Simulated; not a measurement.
# Timings for C25: r²SCAN and HSE06

The system is a supercell of composition C25 with a charge of −2 per cell. A run at the HSE06 level (25 atoms, 1×1×1 shifted k mesh) took 4.0 s, on one NVIDIA H100 GPU and 4 threads of an AMD EPYC 7R13 (Zen 3).

Cell: 25 atoms, edges of 5.026, 5.026 and 7.539 Å, angles of 60°, 5.39 Å³ per atom. Single points with forces, populations and analysis of states, computed with an electronic-structure code. Settings: a 1×1×1 shifted k mesh; no spin polarisation; symmetry off.
- r²SCAN (plane waves to 500 eV with PAW): 3.7 s on 4 threads of an AMD EPYC 7R13 (Zen 3); gap 1.74 eV, largest force 0.581 eV/Å
- HSE06 (plane waves to 420 eV with PAW): 4.0 s on one NVIDIA H100 GPU and 4 threads of an AMD EPYC 7R13 (Zen 3); largest force 0.458 eV/Å

No cost ratio is given, since the runs differ in hardware and settings. At one k point in this cell, the results of HSE06 may be off.

The HSE06 run was launched with `dft run in.yaml --threads 4 --pin off --max-ram 42750MiB --runs-dir r --events-out ev --progress --plain --backend cuda --devices 0, --max-vram 37GiB`.

Each time is the wall time of a single run on a shared host, where other jobs can slow it. Other jobs may have used the GPU too. The program was a development build of December 2026, and later builds may differ in speed. Gaps lie between the cell's highest filled and lowest empty level on the k mesh. The 1×1×1 mesh is coarse, and a denser one would cost more. The results hold for the settings shown, and need not be converged.
